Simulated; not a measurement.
# The cost of calculations on Si4NH9

Si4NH9 (SMILES [H][Si-]=[N+]([SiH3])[SiH2][SiH3]) has 14 atoms, and is taken here as neutral and with spin multiplicity 1. A run at the r²SCAN-D4/def2-SVP level (131 basis functions) needed 3.9 s, on 2 threads of an Arm Neoverse V2. Every run below took under ten seconds.

Neighbour distances: Si–Si 2.29 Å, Si–N 1.74 to 1.76 Å, Si–H 1.46 to 1.50 Å. Single points, run with an electronic-structure code. Each run used 2 threads of an Arm Neoverse V2.
- r²SCAN-D4 (def2-SVP, 131 functions; no search from other starts): 3.9 s; energy −1217.57651 hartree, HOMO–LUMO gap 2.77 eV
- HF (STO-3G, 50 functions): 0.28 s; energy −1201.40625 hartree

No ratio is drawn from the two times, since the runs differ in settings.

The r²SCAN-D4/def2-SVP run was launched with `dft run input.yaml --threads 2 --pin off --max-ram 4350MiB --events-out events.jsonl --progress --plain --runs-dir runs`.

Times are wall-clock times, each measured once on a shared host, where other jobs can slow it. The times of the program are those of a development build of December 2026. Unless noted, its times include a search for a lower state from other starts. The results hold for the settings shown, and need not be converged.
